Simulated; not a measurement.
# How long does PBE0 take for C2H9AlSi?

C2H9AlSi (SMILES [CH3][AlH][CH2][SiH3]) has 13 atoms, and is taken here as neutral and with spin multiplicity 3, which need not be its ground state. A run at the PBE0/def2-TZVPD level (241 basis functions) finished in 82 s, on 2 threads of an Intel Xeon at 2.5 GHz (Skylake/Cascade Lake). Every run below took under five minutes.

Neighbour distances include: Si–C 1.88 Å, Al–C 1.95 to 1.96 Å, Si–H 1.50 Å, Al–H 1.59 Å. Single point, computed with an electronic-structure code. Settings: def2-TZVPD (241 functions); unrestricted. PBE0 took 82 s on 2 threads of an Intel Xeon at 2.5 GHz (Skylake/Cascade Lake). Result: energy −613.06913 hartree.

Another geometry was used too. Neighbour distances include: Si–C 1.90 Å, Al–C 1.99 Å, Si–H 1.47 Å, Al–H 1.55 Å. Single point, computed with an electronic-structure code. Settings: def2-SVP (109 functions); unrestricted; no search from other starts. r²SCAN-D4 took 7.5 s on 2 threads of an Intel Xeon at 2.5 GHz (Skylake/Cascade Lake). Result: energy −613.03985 hartree.

The PBE0/def2-TZVPD run was launched with `dft run input.yaml --threads 2 --pin off --max-ram 4350MiB --events-out events.jsonl --progress --plain --runs-dir runs`.

Times are wall-clock times, each measured once on a host shared with other jobs, which makes it rough. The times of the program are those of a development build of December 2026. Unless noted, its times include a search for a lower state from other starts. The results hold for the settings shown, and need not be converged.
